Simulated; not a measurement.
# The cost of calculations on BSi3

BSi3 (SMILES [Si]B1[Si][Si]1) has 4 atoms, and is taken here as neutral and with spin multiplicity 2. A run at the r²SCAN-D4/def2-SVP level (68 basis functions) finished in 2.8 s, on 1 thread of an Intel Xeon Platinum 8375C (Ice Lake).

Neighbour distances: Si–Si 2.31 Å, B–Si 1.85 to 1.95 Å. Single points, run with an electronic-structure code. Settings: unrestricted. Hardware for each run: 1 thread of an Intel Xeon Platinum 8375C (Ice Lake).
- r²SCAN-D4 (def2-SVP, 68 functions; no search from other starts): 2.8 s; energy −892.78270 hartree
- HF (STO-3G, 32 functions): 2.5 s; energy −880.92520 hartree

No cost ratio is given, since the runs differ in settings. ⟨S²⟩ of the unrestricted determinant reaches 1.43, against 0.75 for a pure spin state.

The r²SCAN-D4/def2-SVP run was launched with `dft run input.yaml --threads 1 --pin off --max-ram 2610MiB --events-out events.jsonl --progress --plain --runs-dir runs`.

Each time is the wall time of a single run on a host shared with other jobs, which makes it rough. The times of the program are those of a development build of December 2026. Unless noted, its times include a search for a lower state from other starts. The results hold for the settings shown, and need not be converged.
